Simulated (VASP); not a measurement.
# The cost of calculations on CrHgF6

The system is a crystal of composition CrHgF6. A run at the r²SCAN+U level (8 atoms, 5×5×5 k mesh) needed 36 min in VASP, with 1 MPI rank on an AMD EPYC (Zen 5).

Cell: 8 atoms, space group R-3, edges of 5.601 Å, angles of 54.5°, 13.54 Å³ per atom. Single points with forces, stress and populations, run with VASP 6.6.1. Settings: a 5×5×5 k mesh; spin-polarised.
- PBE+U (plane waves to 600 eV with PAW (Cr_pv, F, Hg); U = 4 eV on Cr; also fields on a grid): 18 min with 1 MPI rank on an Intel Xeon Platinum 8375C (Ice Lake); gap 1.18 eV, pressure 3.8 GPa, largest force 1.119 eV/Å, net moment 2.00 μB
- r²SCAN+U (plane waves to 660 eV with PAW (Cr_pv, F, Hg); U = 1 eV on Cr): 36 min with 1 MPI rank on an AMD EPYC (Zen 5); no gap, pressure −2.6 GPa, largest force 1.386 eV/Å, net moment 0.00 μB

No cost ratio is given, since the runs differ in hardware and settings. The forces show that the atoms are well away from equilibrium. The time of r²SCAN+U includes a first step with PBE, which took 19 min.

Each step of the r²SCAN+U run was launched with `mpirun -np 1 vasp_std > vasp.out`.

Times are wall-clock times, each measured once on a shared host, where other jobs can slow it. Gaps are read on the k mesh, which can miss the band edges. The results hold for the settings shown, and need not be converged.
